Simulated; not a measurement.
# InGeSi2H at 2 levels of theory: results, times and hardware

InGeSi2H has 5 atoms, and is taken here as neutral and with spin multiplicity 1. A run at the r²SCAN-D4/def2-SVP level (99 basis functions) took 2.4 s, on 1 thread of an Intel Xeon 6975P-C (Granite Rapids).

Neighbour distances include: In–Ge 2.75 Å, In–Si 2.80 Å, Ge–Si 2.44 to 2.68 Å, Si–Si 2.23 Å. Single points, run with an electronic-structure code. Hardware for each run: 1 thread of an Intel Xeon 6975P-C (Granite Rapids).

| Method | Basis | Energy (hartree) | HOMO–LUMO gap (eV) | Wall time | Notes |
| --- | --- | --- | --- | --- | --- |
| r²SCAN-D4 | def2-SVP (99 functions) | −2846.25005 | 1.10 | 2.4 s | no search from other starts; core potential |
| HF | STO-3G (64 functions) | −8306.23089 | – | 2.0 s |  |

No ratio is drawn from the two times, since the runs differ in settings.

The r²SCAN-D4/def2-SVP run was launched with `dft run input.yaml --threads 1 --pin off --max-ram 2610MiB --events-out events.jsonl --progress --plain --runs-dir runs`.

Each time is the wall time of a single run on a host shared with other jobs, which makes it rough. The times of the program are those of a development build of December 2026. Unless noted, its times include a search for a lower state from other starts. The results hold for the settings shown, and need not be converged.
